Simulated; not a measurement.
What r²SCAN and CCSD(T) cost for C5H8BrF

C5H8BrF (SMILES CC(C)=CC(F)Br) has 15 atoms, and is taken here as neutral and with spin multiplicity 1. A run at the CCSD(T)/def2-SVP level (156 basis functions) finished in 59 s, on 4 threads of an Arm Neoverse V2. Every run below took under five minutes.

Neighbour distances: C–Br 2.01 Å, C–F 1.36 Å, C–C 1.35 to 1.50 Å, C–H 1.10 Å. Single points, computed with an electronic-structure code. Hardware for each run: 4 threads of an Arm Neoverse V2.

Method   Basis                       Energy (hartree)  Correlation energy (hartree)  Wall time  Notes
MP2      def2-TZVPP (346 functions)  −2867.31196       −1.36618                      11 s       15 frozen orbitals
CCSD(T)  def2-SVP (156 functions)    −2866.48909       −1.19874                      59 s       15 frozen orbitals

No cost ratio is given, since the runs differ in settings.

Another geometry was used too. Neighbour distances: C–Br 2.01 Å, C–F 1.35 Å, C–C 1.33 to 1.50 Å, C–H 1.08 to 1.09 Å. Single point, computed with an electronic-structure code. Settings: def2-SVP (156 functions); no search from other starts. r²SCAN-D4 took 2.2 s on 4 threads of an Arm Neoverse V2. Result: energy −2868.62475 hartree.

The CCSD(T)/def2-SVP run was launched with:
    dft run input.yaml --threads 4 --pin off --max-ram 7830MiB --events-out events.jsonl --progress --plain --runs-dir runs

Times are wall-clock times, each measured once on a host shared with other jobs, which makes it rough. The times of the program are those of a development build of December 2026. Unless noted, its times include a search for a lower state from other starts. The results hold for the settings shown, and need not be converged.
